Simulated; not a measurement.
# What PBE and PBE0 cost for C6

C6 has 6 atoms, and is taken here with a charge of −1 and with spin multiplicity 2. A run at the PBE0-D4/def2-TZVPD level (222 basis functions) finished in 8.0 s, on 2 threads of an Arm Neoverse V1, building on an earlier run.

Neighbour distances: C–C 1.33 to 1.89 Å. Single points, computed with an electronic-structure code. Settings: def2-TZVPD (222 functions); unrestricted; no search from other starts; started from an earlier run. Each run used 2 threads of an Arm Neoverse V1.
- PBE-D4: 5.5 s; energy −228.16209 hartree
- r²SCAN-D4: 13 s; energy −228.30508 hartree
- PBE0-D4: 8.0 s; energy −228.15216 hartree

No ratio to PBE-D4 is drawn for r²SCAN-D4 or PBE0-D4, because of a start from an earlier run. The highest filled level lies above zero in at least one run, where the extra charge is then held only by the finite basis.

The PBE0-D4 run was launched with `dft run in.yaml --threads 2 --pin off --events-out ev --progress --plain --max-ram 4352MiB`.

Each time is the wall time of a single run on a host shared with other jobs, which makes it rough. The times of the program are those of a development build of December 2026. The results hold for the settings shown, and need not be converged.
